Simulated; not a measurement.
# ScAs2: results and run times by method

The system is a crystal of composition ScAs2. A run at the r²SCAN level (6 atoms, 9×9×5 k mesh) took 2.9 min, on 1 thread of an Arm Neoverse N1, building on an earlier run. Every run below took under five minutes.

Starting cell: 6 atoms, space group P4/nmm, edges of 3.840, 3.840 and 7.744 Å, angles of 90°, 19.03 Å³ per atom. Relaxation of cell and atoms, run with an electronic-structure code. Further output: fields on a grid. Settings: plane waves to 420 eV with PAW; a 10×10×6 k mesh; no spin polarisation. PBE took 3.5 min on 1 thread of an AMD EPYC 7R32 (Zen 2). Result: relaxed volume 19.40 Å³/atom, no gap.

Another cell: 6 atoms, space group P4/nmm, edges of 3.807, 3.807 and 7.815 Å, angles of 90°, 18.88 Å³ per atom. Single point with forces, stress, bands on a path, DOS, Bader charges, populations and fields on a grid, computed with an electronic-structure code. Settings: plane waves to 500 eV with PAW; a 9×9×5 k mesh; no spin polarisation; started from an earlier run. r²SCAN took 2.9 min on 1 thread of an Arm Neoverse N1. Result: no gap, pressure 2.1 GPa, largest force 0.189 eV/Å.

The r²SCAN run was launched with `dft run input.yaml --threads 1 --pin off --max-ram 2560MiB --backend cpu --events-out ev --progress --plain --runs-dir out`.

Times are wall-clock times, each measured once on a shared host, where other jobs can slow it. The program was a development build of December 2026, and later builds may differ in speed. Results belong to these settings; their convergence is not shown here.
